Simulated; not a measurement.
# The cost of calculations on Ga9P9H24

Ga9P9H24 has 42 atoms, and is taken here as neutral and with spin multiplicity 3, which need not be its ground state. A run at the PBE0-D4/def2-TZVP level (909 basis functions) needed 50 s, on one NVIDIA H100 GPU and 5 threads of an AMD EPYC 7R13 (Zen 3). Every run below took under a minute.

Neighbour distances: Ga–P 2.37 to 2.45 Å, Ga–H 1.56 Å, P–H 1.42 Å. Single points, run with an electronic-structure code. Settings: def2-TZVP (909 functions); unrestricted; no search from other starts; density fitting. Hardware for each run: one NVIDIA H100 GPU and 5 threads of an AMD EPYC 7R13 (Zen 3).
- PBE-D4 (started from an earlier run): 33 s; energy −20406.70607 hartree
- PBE0-D4: 50 s; energy −20407.33217 hartree

No cost ratio is given, since the runs differ in settings.

The PBE0-D4 run was launched with `dft run in.yaml --threads 5 --pin off --events-out ev --progress --plain --max-ram 66560MiB --backend cuda --devices 0, --max-vram 37GiB`.

Each time is the wall time of a single run on a host shared with other jobs, which makes it rough. Other jobs may have used the GPU too. The times of the program are those of a development build of December 2026. Results belong to these settings; their convergence is not shown here.
